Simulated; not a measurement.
# Ge3H4O8: results and run times by method

Ge3H4O8 has 15 atoms, and is taken here as neutral and with spin multiplicity 3, which need not be its ground state. A run at the PBE0-D4/def2-SVP level (228 basis functions) finished in 49 s, on 4 threads of an Intel Xeon at 2.5 GHz. Every run below took under a minute.

Neighbour distances include: Ge–Ge 2.55 Å, Ge–O 1.80 to 1.84 Å, O–O 1.39 to 1.52 Å, Ge–H 1.53 Å. Single points, run with an electronic-structure code. Settings: def2-SVP (228 functions); unrestricted; no search from other starts. Each one ran with 4 threads of an Intel Xeon at 2.5 GHz.
- PBE-D4 (started from an earlier run): 21 s; energy −6832.34645 hartree
- r²SCAN-D4 (started from an earlier run): 38 s; energy −6833.57520 hartree
- PBE0-D4: 49 s; energy −6832.45556 hartree

No ratio to PBE-D4 is drawn for r²SCAN-D4 or PBE0-D4, because of different settings or a start from an earlier run.

The PBE0-D4 run was launched with `dft run in.yaml --threads 4 --pin off --events-out ev --progress --plain --max-ram 6963MiB`.

Each time is the wall time of a single run on a shared host, where other jobs can slow it. The times of the program are those of a development build of December 2026. Results belong to these settings; their convergence is not shown here.
